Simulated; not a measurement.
# How long does CCSD(T) take for CH9AlN2?

CH9AlN2 has 13 atoms, and is taken here as neutral and with spin multiplicity 1. A run at the CCSD(T)/def2-TZVPP level (261 basis functions) needed 2.1 min, on 4 threads of a virtual AMD Turin.

Neighbour distances: Al–N 1.77 Å, Al–H 1.58 Å, N–H 1.01 Å, C–H 1.09 Å. No bond of normal length joins AlN2H5 and CH4, which come within 3.10 Å. The geometry need not be a minimum. Single points, computed with an electronic-structure code. Each run used 4 threads of a virtual AMD Turin.

| Method | Basis | Energy (hartree) | Correlation energy (hartree) | HOMO–LUMO gap (eV) | Wall time | Notes |
| --- | --- | --- | --- | --- | --- | --- |
| LDA | def2-TZVPP (261 functions) | −393.20732 | – | – | 1.3 s |  |
| PBE-D4 | def2-TZVPP (261 functions) | −395.26537 | – | – | 1.9 s |  |
| B97M-V | def2-TZVPP (261 functions) | −395.53115 | – | – | 5.0 s |  |
| r²SCAN-D4 | def2-TZVPP (261 functions) | −395.48727 | – | – | 3.0 s |  |
| HF | STO-3G (33 functions) | −389.18175 | – | – | 0.25 s |  |
| B3LYP-D4 | def2-TZVPP (261 functions) | −395.65331 | – | – | 2.8 s |  |
| PBE0-D4 | def2-TZVPP (261 functions) | −395.30753 | – | 7.40 | 2.6 s |  |
| ωB97M-V | def2-TZVPP (261 functions) | −395.50269 | – | – | 6.5 s |  |
| PBE-QIDH | def2-TZVPP (261 functions) | −395.19809 | – | – | 5.5 s | 8 frozen orbitals |
| MP2 | def2-QZVPP (511 functions) | −394.85907 | −0.76730 | – | 24 s | 8 frozen orbitals |
| RPA@PBE | def2-TZVPP (261 functions) | −395.24706 | −1.21297 | – | 5.5 s | 8 frozen orbitals |
| CCSD(T) | def2-TZVPP (261 functions) | −394.86456 | −0.78862 | – | 2.1 min | 8 frozen orbitals |

On like hardware and at like settings, PBE-QIDH/def2-TZVPP took about 2.9 times as long as PBE-D4/def2-TZVPP, RPA@PBE/def2-TZVPP about 2.9 times and CCSD(T)/def2-TZVPP about 65 times. No ratio to PBE-D4/def2-TZVPP is drawn for MP2/def2-QZVPP, since the runs differ in settings.

The CCSD(T)/def2-TZVPP run was launched with `dft run in.yaml --threads 4 --pin off --events-out ev --progress --plain --max-ram 9574MiB`.

Times are wall-clock times, each measured once on a shared host, where other jobs can slow it. The times of the program are those of a development build of December 2026. Unless noted, its times include a search for a lower state from other starts. Results belong to these settings; their convergence is not shown here.
